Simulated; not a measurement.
# AlSiH3O2 at 6 levels of theory: results, times and hardware

AlSiH3O2 has 7 atoms, and is taken here as neutral and with spin multiplicity 1. A run at the CCSD(T)/def2-TZVPP level (188 basis functions) took 57 s, on 2 threads of an AMD EPYC 7R43 (Zen 3).

Neighbour distances: Si–O 1.57 Å, Al–O 1.72 to 1.79 Å, Si–H 1.48 Å, O–H 0.96 Å. Single points, computed with an electronic-structure code. Settings: def2-TZVPP (188 functions). Each run used 2 threads of an AMD EPYC 7R43 (Zen 3).
- PBE-D4: 3.9 s; energy −683.87396 hartree
- r²SCAN-D4: 8.0 s; energy −684.18360 hartree
- B3LYP-D4: 3.1 s; energy −684.36458 hartree
- PBE0-D4: 2.9 s; energy −683.90577 hartree, HOMO–LUMO gap 1.63 eV
- ωB97M-V: 9.0 s; energy −684.21256 hartree
- CCSD(T) (12 frozen orbitals): 57 s; energy −683.17768 hartree, correlation energy −0.74570 hartree

On like hardware and at like settings, r²SCAN-D4 took about 2.1 times as long as PBE-D4, ωB97M-V about 2.3 times and CCSD(T) about 15 times. The T1 diagnostic reaches 0.080, so coupled cluster is less dependable here than usual.

The CCSD(T) run was launched with `dft run in.yaml --threads 2 --pin off --events-out ev --progress --plain --max-ram 4352MiB`.

Times are wall-clock times, each measured once on a host shared with other jobs, which makes it rough. The program was a development build of December 2026, and later builds may differ in speed. Unless noted, its times include a search for a lower state from other starts. The results hold for the settings shown, and need not be converged.
